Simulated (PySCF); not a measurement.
# How long does PBE0 take for PbI?

PbI has 2 atoms, and is taken here with a charge of +1 and with spin multiplicity 1. A run at the PBE0 level (52 basis functions) took 1.4 s in PySCF, on 2 threads of an Intel Xeon Platinum 8488C (Sapphire Rapids), building on an earlier run.

Neighbour distances: Pb–I 2.72 Å. Single points with forces, computed with PySCF 2.14.0. Settings: Pb def2-SVP with ECP60, I def2-SVP with ECP28 (52 functions); density fitting; started from an earlier run. Each run used 2 threads of an Intel Xeon Platinum 8488C (Sapphire Rapids).
- BLYP: 1.6 s; energy −490.29796 hartree, HOMO–LUMO gap 2.66 eV
- TPSS: 1.9 s; energy −490.20283 hartree, HOMO–LUMO gap 2.89 eV
- r²SCAN: 1.8 s; energy −490.56984 hartree, HOMO–LUMO gap 3.11 eV
- PBE0: 1.4 s; energy −490.37852 hartree, HOMO–LUMO gap 4.35 eV

No ratio to BLYP is drawn for TPSS, r²SCAN or PBE0, because of a start from an earlier run.

The PBE0 run was launched with `OMP_NUM_THREADS=2 python run.py`.

Times are wall-clock times, each measured once on a host shared with other jobs, which makes it rough. The results hold for the settings shown, and need not be converged.
